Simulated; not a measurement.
# What PBE and PBE0 cost for C28H30Si2

C28H30Si2 has 60 atoms, and is taken here with a charge of −1 and with spin multiplicity 2. A run at the PBE0-D4/def2-TZVP level (1122 basis functions) finished in 28 s, on one NVIDIA H100 GPU and 2 threads of an AMD EPYC 7R13 (Zen 3). Every run below took under a minute.

Neighbour distances: Si–C 1.85 to 1.89 Å, C–C 1.24 to 1.48 Å, C–H 1.10 to 1.11 Å. Single points, run with an electronic-structure code. Settings: def2-TZVP (1122 functions); unrestricted; no search from other starts; density fitting. Hardware for each run: one NVIDIA H100 GPU and 2 threads of an AMD EPYC 7R13 (Zen 3).
- LDA (started from an earlier run): 23 s; energy −1652.12876 hartree
- PBE-D4 (started from an earlier run): 24 s; energy −1662.82304 hartree
- PBE0-D4: 28 s; energy −1662.97552 hartree

No ratio to PBE-D4 is drawn for PBE0-D4, since the runs differ in settings. The highest filled level lies above zero in at least one run, where the extra charge is then held only by the finite basis. A busy host probably lengthened the runs of PBE-D4 and PBE0-D4.

The PBE0-D4 run was launched with `dft run in.yaml --threads 2 --pin off --events-out ev --progress --plain --max-ram 32768MiB --backend cuda --devices 0, --max-vram 18GiB`.

Times are wall-clock times, each measured once on a host shared with other jobs, which makes it rough. Other jobs may have used the GPU too. The times of the program are those of a development build of December 2026. The results hold for the settings shown, and need not be converged.
